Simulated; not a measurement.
# What PBE and CCSD(T) cost for C2CuN2S2

C2CuN2S2 has 7 atoms, and is taken here with a charge of −1 and with spin multiplicity 1. A run at the CCSD(T)/def2-SVPD level (168 basis functions) finished in 14 s, on 4 threads of an Intel Xeon 6975P-C (Granite Rapids), building on an earlier run. Every run below took under a minute.

Neighbour distances: Cu–N 1.82 Å, C–S 1.63 Å, C–N 1.18 Å. Single points, run with an electronic-structure code. Settings: no search from other starts. Each one ran with 4 threads of an Intel Xeon 6975P-C (Granite Rapids).

| Method | Basis | Energy (hartree) | Correlation energy (hartree) | HOMO–LUMO gap (eV) | Wall time | Notes |
| --- | --- | --- | --- | --- | --- | --- |
| PBE-D4 | def2-TZVPD (288 functions) | −2622.14119 | – | 3.97 | 1.7 s | started from an earlier run |
| revPBE-D4 | def2-TZVPD (288 functions) | −2622.65699 | – | 3.95 | 1.9 s | started from an earlier run |
| r²SCAN-D4 | def2-TZVPD (288 functions) | −2622.75851 | – | 4.40 | 3.8 s | started from an earlier run |
| HF | STO-3G (56 functions) | −2588.80161 | – | 7.31 | 0.65 s |  |
| B3LYP-D4 | def2-TZVPD (288 functions) | −2623.01452 | – | 5.42 | 3.7 s | started from an earlier run |
| PBE0-D4 | def2-TZVPD (288 functions) | −2622.18008 | – | 5.86 | 5.5 s | started from an earlier run; also forces |
| r²SCAN0-D4 | def2-TZVPD (288 functions) | −2622.65270 | – | 6.22 | 4.8 s | started from an earlier run |
| MP2 | def2-TZVPD (288 functions) | −2620.37280 | −1.48836 | – | 4.4 s | 23 frozen orbitals; started from an earlier run |
| RPA@PBE | def2-TZVPD (288 functions) | −2620.90515 | −2.14272 | – | 5.5 s | 23 frozen orbitals; started from an earlier run |
| CCSD(T) | def2-SVPD (168 functions) | −2619.42610 | −1.24118 | – | 14 s | 23 frozen orbitals; started from an earlier run |

No ratio to PBE-D4/def2-TZVPD is drawn for the higher levels, because of different settings or a start from an earlier run. The highest filled level lies above zero in at least one run, where the extra charge is then held only by the finite basis.

The CCSD(T)/def2-SVPD run was launched with `dft run in.yaml --threads 4 --pin off --events-out ev --progress --plain --max-ram 4787MiB`.

Each time is the wall time of a single run on a shared host, where other jobs can slow it. The program was a development build of December 2026, and later builds may differ in speed. Results belong to these settings; their convergence is not shown here.
